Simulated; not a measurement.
# LiAl: results and run times by method

LiAl has 2 atoms, and is taken here with a charge of −1 and with spin multiplicity 4, which need not be its ground state. A run at the BCCD/aug-cc-pVDZ level (50 basis functions) took 3.1 s, on 1 thread of an Intel Xeon at 2.8 GHz.

Neighbour distances: Li–Al 2.64 Å. Single points, computed with an electronic-structure code. Each one ran with 1 thread of an Intel Xeon at 2.8 GHz.

| Method | Basis | Energy (hartree) | Correlation energy (hartree) | Wall time | Notes |
| --- | --- | --- | --- | --- | --- |
| BLYP | aug-cc-pVTZ (96 functions) | −249.90376 | – | 18 s | unrestricted |
| PBE | aug-cc-pVTZ (96 functions) | −249.75342 | – | 14 s | unrestricted |
| r²SCAN | aug-cc-pVTZ (96 functions) | −249.87825 | – | 20 s | unrestricted; also forces |
| HF | aug-cc-pVTZ (96 functions) | −249.34066 | – | 5.5 s | unrestricted |
| B3LYP | aug-cc-pVTZ (96 functions) | −249.93135 | – | 21 s | unrestricted |
| ωB97M-V | aug-cc-pVTZ (96 functions) | −249.87197 | – | 23 s | unrestricted; also forces |
| ωB97X-V | aug-cc-pVTZ (96 functions) | −249.84188 | – | 35 s | unrestricted |
| B2PLYP | aug-cc-pVTZ (96 functions) | −249.76425 | – | 48 s | 6 frozen orbitals; unrestricted |
| MP2 | 6-31G* (34 functions) | −249.34613 | −0.04057 | 0.96 s | 5 frozen orbitals; unrestricted |
| RPA@PBE | aug-cc-pVTZ (96 functions) | −249.48910 | −0.16837 | 18 s | 6 frozen orbitals; unrestricted |
| FIC-NEVPT4(SD)(5,4) | def2-mTZVP (30 functions) | −249.37583 | – | 0.54 s | frozen core; restricted open-shell; no search from other starts |
| BCCD | aug-cc-pVDZ (50 functions) | −249.79367 | −0.06343 | 3.1 s | 6 frozen orbitals; unrestricted; scalar-relativistic |

No ratio to PBE/aug-cc-pVTZ is drawn for the higher levels, because of different settings or searches for a lower state. The highest filled level lies above zero in at least one run, where the extra charge is then held only by the finite basis.

The BCCD/aug-cc-pVDZ run was launched with `dft run in.yaml --threads 1 --pin off --events-out ev --progress --plain --max-ram 2393MiB`.

Each time is the wall time of a single run on a shared host, where other jobs can slow it. The program was a development build of December 2026, and later builds may differ in speed. Unless noted, its times include a search for a lower state from other starts. Results belong to these settings; their convergence is not shown here.
